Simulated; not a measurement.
# Be6Te6: results and run times by method

Be6Te6 has 12 atoms, and is taken here with a charge of +1 and with spin multiplicity 2. A run at the PBE0-D4/def2-TZVP level (414 basis functions) took 11 s, on one NVIDIA H100 GPU and 2 threads of an AMD EPYC 7R13 (Zen 3).

Neighbour distances: Be–Te 2.24 to 2.25 Å. Single points, computed with an electronic-structure code. Settings: def2-TZVP (414 functions); unrestricted; no search from other starts; density fitting; core potential. Hardware for each run: one NVIDIA H100 GPU and 2 threads of an AMD EPYC 7R13 (Zen 3).
- LDA (started from an earlier run): 7.5 s; energy −1693.29756 hartree
- PBE-D4 (started from an earlier run): 11 s; energy −1696.61828 hartree
- PBE0-D4: 11 s; energy −1696.75221 hartree

No ratio to PBE-D4 is drawn for PBE0-D4, since the runs differ in settings.

The starting geometry is the same as above. Geometry optimisation, computed with an electronic-structure code. Settings: def2-SVP (210 functions); unrestricted; no search from other starts; core potential. r²SCAN-D4 took 1.9 min on one NVIDIA H100 GPU and 2 threads of an AMD EPYC 7R13 (Zen 3). Result: energy −1697.35869 hartree.

The PBE0-D4/def2-TZVP run was launched with `dft run in.yaml --threads 2 --pin off --events-out ev --progress --plain --max-ram 32768MiB --backend cuda --devices 0, --max-vram 18GiB`.

Each time is the wall time of a single run on a shared host, where other jobs can slow it. Other jobs may have used the GPU too. The program was a development build of December 2026, and later builds may differ in speed. Results belong to these settings; their convergence is not shown here.
